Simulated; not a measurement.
# TaN2H3Cl2: results and run times by method

TaN2H3Cl2 has 8 atoms, and is taken here with a charge of +1 and with spin multiplicity 2. A run at the RPA@HF/def2-TZVP level (194 basis functions) took 15 s, on 4 threads of an Arm Neoverse V2.

Neighbour distances: Ta–Cl 2.33 Å, Ta–N 1.75 to 1.95 Å, N–H 1.01 to 1.02 Å. Single point, computed with an electronic-structure code. Settings: def2-TZVPD (236 functions); unrestricted; core potential. PBE0 took 51 s on 2 threads of an Arm Neoverse V2. Result: energy −1088.22565 hartree.

Another geometry was used too. Neighbour distances: Ta–Cl 2.39 to 2.45 Å, Ta–N 1.70 to 2.09 Å, N–H 1.02 to 1.18 Å. The geometry need not be a minimum. Single point, computed with an electronic-structure code. Settings: def2-TZVP (194 functions); unrestricted; core potential. RPA@HF (12 frozen orbitals) took 15 s on 4 threads of an Arm Neoverse V2. Result: energy −1087.17896 hartree, correlation energy −1.21306 hartree.

The RPA@HF/def2-TZVP run was launched with `dft run in.yaml --threads 4 --pin off --events-out ev --progress --plain --max-ram 10444MiB`.

Times are wall-clock times, each measured once on a shared host, where other jobs can slow it. The times of the program are those of a development build of December 2026. Unless noted, its times include a search for a lower state from other starts. Results belong to these settings; their convergence is not shown here.
